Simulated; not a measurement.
# What HF and r²SCAN cost for CH2BF2O

CH2BF2O has 7 atoms, and is taken here with a charge of +1 and with spin multiplicity 1. A run at the r²SCAN-D4/def2-SVP level (80 basis functions) needed 3.9 s, on 1 thread of an AMD EPYC (Zen 3).

Neighbour distances: C–O 1.13 Å, B–F 1.28 to 1.37 Å, O–H 0.99 Å, B–H 1.16 Å. No bond of normal length joins CHO and BHF2, which come within 1.94 Å. Single points, run with an electronic-structure code. Hardware for each run: 1 thread of an AMD EPYC (Zen 3).

| Method | Basis | Energy (hartree) | HOMO–LUMO gap (eV) | Wall time | Notes |
| --- | --- | --- | --- | --- | --- |
| r²SCAN-D4 | def2-SVP (80 functions) | −338.30939 | 4.79 | 3.9 s | no search from other starts |
| HF | STO-3G (27 functions) | −332.62429 | – | 0.73 s |  |

No ratio is drawn from the two times, since the runs differ in settings.

The r²SCAN-D4/def2-SVP run was launched with `dft run input.yaml --threads 1 --pin off --max-ram 2610MiB --events-out events.jsonl --progress --plain --runs-dir runs`.

Each time is the wall time of a single run on a shared host, where other jobs can slow it. The program was a development build of December 2026, and later builds may differ in speed. Unless noted, its times include a search for a lower state from other starts. Results belong to these settings; their convergence is not shown here.
